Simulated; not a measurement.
# The cost of calculations on CH3LiSi3

CH3LiSi3 has 8 atoms, and is taken here as neutral and with spin multiplicity 1. A run at the r²SCAN-D4/def2-SVP level (92 basis functions) finished in 3.6 s, on 1 thread of an Arm Neoverse V2.

Neighbour distances include: Si–Si 2.20 to 2.33 Å, Si–C 1.80 Å, Li–Si 2.79 Å, Li–C 2.18 Å. Single points, computed with an electronic-structure code. Each run used 1 thread of an Arm Neoverse V2.

| Method | Basis | Energy (hartree) | Wall time | Notes |
| --- | --- | --- | --- | --- |
| r²SCAN-D4 | def2-SVP (92 functions) | −915.28813 | 3.6 s | no search from other starts |
| HF | STO-3G (40 functions) | −903.04006 | 0.58 s |  |

No cost ratio is given, since the runs differ in settings.

The r²SCAN-D4/def2-SVP run was launched with `dft run input.yaml --threads 1 --pin off --max-ram 2610MiB --events-out events.jsonl --progress --plain --runs-dir runs`.

Each time is the wall time of a single run on a host shared with other jobs, which makes it rough. The program was a development build of December 2026, and later builds may differ in speed. Unless noted, its times include a search for a lower state from other starts. Results belong to these settings; their convergence is not shown here.
